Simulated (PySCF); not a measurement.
# C4H9PSe: results and run times by method

C4H9PSe (SMILES C=C[PH](=[Se])CC) has 15 atoms, and is taken here as neutral and with spin multiplicity 1. A TDDFT calculation at the PBE0/def2-SVPD level (217 basis functions) needed 37 s in PySCF, on 1 thread of an Intel Xeon Platinum 8259CL (Cascade Lake). Every run below took under a minute.

Neighbour distances include: P–Se 2.08 Å, C–P 1.81 to 1.84 Å, C–C 1.32 to 1.52 Å, P–H 1.40 Å. TDDFT calculation with polarisability, run with PySCF 2.14.0 (with in-house routines). Settings: def2-SVPD (217 functions); density fitting. PBE0 (6 singlets and 2 triplets) took 37 s on 1 thread of an Intel Xeon Platinum 8259CL (Cascade Lake). Result: lowest singlet excitation 4.19 eV, HOMO–LUMO gap 5.26 eV.

Another geometry was used too. Neighbour distances include: P–Se 2.10 Å, C–P 1.81 to 1.83 Å, C–C 1.33 to 1.52 Å, P–H 1.43 Å. TDDFT calculation with polarisability, computed with PySCF 2.14.0 (with in-house routines). Settings: def2-SVPD (217 functions); density fitting; continuum solvent, cyclohexane. CAM-B3LYP (6 singlets) took 46 s on 1 thread of an AMD EPYC 7R43 (Zen 3). Result: lowest singlet excitation 4.89 eV, HOMO–LUMO gap 7.72 eV.

Each time is the wall time of a single run on a host shared with other jobs, which makes it rough. Results belong to these settings; their convergence is not shown here.
